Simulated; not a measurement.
# What HF and r²SCAN cost for GaAlH4Se

GaAlH4Se (SMILES [AlH+][GaH2-][SeH]) has 7 atoms, and is taken here as neutral and with spin multiplicity 1. A run at the r²SCAN-D4/def2-SVP level (102 basis functions) took 1.7 s, on 2 threads of an Arm Neoverse V2. Every run below took under ten seconds.

Neighbour distances include: Ga–Se 2.34 Å, Ga–Al 2.52 Å, Se–H 1.45 Å, Ga–H 1.58 to 1.59 Å. Single points, run with an electronic-structure code. Each one ran with 2 threads of an Arm Neoverse V2.
- r²SCAN-D4 (def2-SVP, 102 functions; no search from other starts): 1.7 s; energy −4570.55496 hartree
- HF (STO-3G, 49 functions): 0.22 s; energy −4515.78051 hartree

No ratio is drawn from the two times, since the runs differ in settings.

The r²SCAN-D4/def2-SVP run was launched with `dft run input.yaml --threads 2 --pin off --max-ram 4350MiB --events-out events.jsonl --progress --plain --runs-dir runs`.

Times are wall-clock times, each measured once on a shared host, where other jobs can slow it. The times of the program are those of a development build of December 2026. Unless noted, its times include a search for a lower state from other starts. Results belong to these settings; their convergence is not shown here.
